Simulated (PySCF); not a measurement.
The cost of calculations on C2H13NOSi3

C2H13NOSi3 (SMILES CN(C)[SiH2]O[SiH2][SiH3]) has 20 atoms, and is taken here as neutral and with spin multiplicity 1. An NMR calculation at the PBE0/pcSseg-1 level (205 basis functions) needed 39 s in PySCF, on 1 thread of an Arm Neoverse V1. Every run below took under a minute.

Neighbour distances include: Si–Si 2.35 Å, Si–O 1.66 to 1.67 Å, Si–N 1.73 Å, C–N 1.44 Å. NMR calculations, run with PySCF 2.14.0 (with in-house routines). Settings: pcSseg-1 (205 functions); density fitting. Each one ran with 1 thread of an Arm Neoverse V1.

Method  Mean C shielding (ppm)  Mean H shielding (ppm)  HOMO–LUMO gap (eV)  Wall time  Notes
B97-2   145.7                   27.96                   6.48                38 s
PBE0    146.3                   27.80                   6.71                39 s       also field gradients

No cost ratio is given, since the runs differ in settings.

Times are wall-clock times, each measured once on a shared host, where other jobs can slow it. The results hold for the settings shown, and need not be converged.
